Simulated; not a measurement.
How long does B3LYP take for CH8Si2?

CH8Si2 has 11 atoms, and is taken here as neutral and with spin multiplicity 1. A geometry optimisation at the B3LYP-D4/def2-SVP level (90 basis functions) took 8.9 s, on 2 threads of an Arm Neoverse V1. Every run below took under ten seconds.

Neighbour distances at the start: Si–Si 2.40 Å, Si–H 1.49 to 1.53 Å, C–H 1.10 to 1.11 Å. No bond of normal length joins Si2H4 and CH4, which come within 2.36 Å. Geometry optimisation, run with an electronic-structure code. Settings: def2-SVP (90 functions). B3LYP-D4 took 8.9 s on 2 threads of an Arm Neoverse V1. Result: energy −621.66797 hartree, dipole 1.29 D.

Neighbour distances at the start: Si–Si 2.42 Å, Si–H 1.50 to 1.55 Å, C–H 1.10 to 1.11 Å. No bond of normal length joins Si2H4 and CH4, which come within 2.37 Å. Geometry optimisation, run with an electronic-structure code. Settings: 6-31G* (69 functions). revPBE took 9.1 s on 1 thread of an Intel Xeon 6975P-C (Granite Rapids). Result: energy −621.65195 hartree, dipole 1.08 D.

The B3LYP-D4/def2-SVP run was launched with:
    dft run input.yaml --threads 2 --pin off --max-ram 3072MiB --backend cpu --events-out ev --progress --plain --runs-dir out

Each time is the wall time of a single run on a host shared with other jobs, which makes it rough. The program was a development build of December 2026, and later builds may differ in speed. Unless noted, its times include a search for a lower state from other starts. The results hold for the settings shown, and need not be converged.
